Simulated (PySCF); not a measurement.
# The cost of calculations on C11H10

C11H10 (SMILES C=C1C=Cc2ccc(C)cc21) has 21 atoms, and is taken here as neutral and with spin multiplicity 1. An NMR calculation at the PBE0/pcSseg-1 level (237 basis functions) finished in 1.9 min in PySCF, on 1 thread of an Intel Xeon at 2.5 GHz.

Neighbour distances: C–C 1.34 to 1.50 Å, C–H 1.09 to 1.10 Å. NMR calculations, run with PySCF 2.14.0 (with in-house routines). Settings: density fitting.

| Method | Basis | Mean C shielding (ppm) | Mean H shielding (ppm) | HOMO–LUMO gap (eV) | Wall time | Hardware | Notes |
| --- | --- | --- | --- | --- | --- | --- | --- |
| PBE0 | pcSseg-1 (237 functions) | 57.8 | 25.55 | 4.40 | 1.9 min | 1 thread, Intel Xeon at 2.5 GHz | continuum solvent, dichloromethane |
| ωB97X-D | pcSseg-2 (536 functions) | 52.6 | 25.79 | 7.68 | 3.0 min | 2 threads, AMD EPYC 7R43 (Zen 3) |  |

No cost ratio is given, since the runs differ in hardware and settings.

Each time is the wall time of a single run on a host shared with other jobs, which makes it rough. Results belong to these settings; their convergence is not shown here.
